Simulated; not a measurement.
CsLiCl2: results and run times by method

The system is a crystal of composition CsLiCl2. A run at the HSE06 level (16 atoms, 2×2×2 k mesh) finished in 39 s, on one NVIDIA H100 GPU and 2 threads of an AMD EPYC 7R13 (Zen 3).

Cell: 16 atoms, space group C2/c, edges of 7.741, 7.741 and 9.770 Å, angles of 93.4°, 93.4° and 124.2°, 30.03 Å³ per atom. Single points with forces, stress and bands on a path, run with an electronic-structure code. Settings: no spin polarisation. Each one ran with one NVIDIA H100 GPU and 2 threads of an AMD EPYC 7R13 (Zen 3).

Method  Basis        k mesh  Gap (eV)  Pressure (GPa)  Largest force (eV/Å)  Wall time  Notes
PBE     PAW, 420 eV  4×4×4   5.24      0.6             0.024                 19 s
r²SCAN  PAW, 500 eV  4×4×4   5.91      0.0             0.002                 7.6 s
HSE06   PAW, 420 eV  2×2×2   6.53      0.3             0.035                 39 s       also fields on a grid
PBE0    PAW, 420 eV  2×2×2   7.26      0.3             0.034                 36 s       also fields on a grid

No ratio to PBE is drawn for r²SCAN, HSE06 or PBE0, since the runs differ in settings.

Starting cell: 16 atoms, space group C2/c, edges of 7.885, 7.885 and 9.860 Å, angles of 93.4°, 93.4° and 124.4°, 31.37 Å³ per atom. Relaxation of cell and atoms, run with an electronic-structure code. Settings: plane waves to 500 eV with PAW; a 4×4×2 k mesh; no spin polarisation. r²SCAN took 26 s on one NVIDIA H100 GPU and 2 threads of an AMD EPYC 7R13 (Zen 3). Result: relaxed volume 30.03 Å³/atom, gap 5.91 eV.

Each time is the wall time of a single run on a host shared with other jobs, which makes it rough. Other jobs may have used the GPU too. The program was a development build of December 2026, and later builds may differ in speed. Gaps are read on the k mesh, which can miss the band edges. Results belong to these settings; their convergence is not shown here.
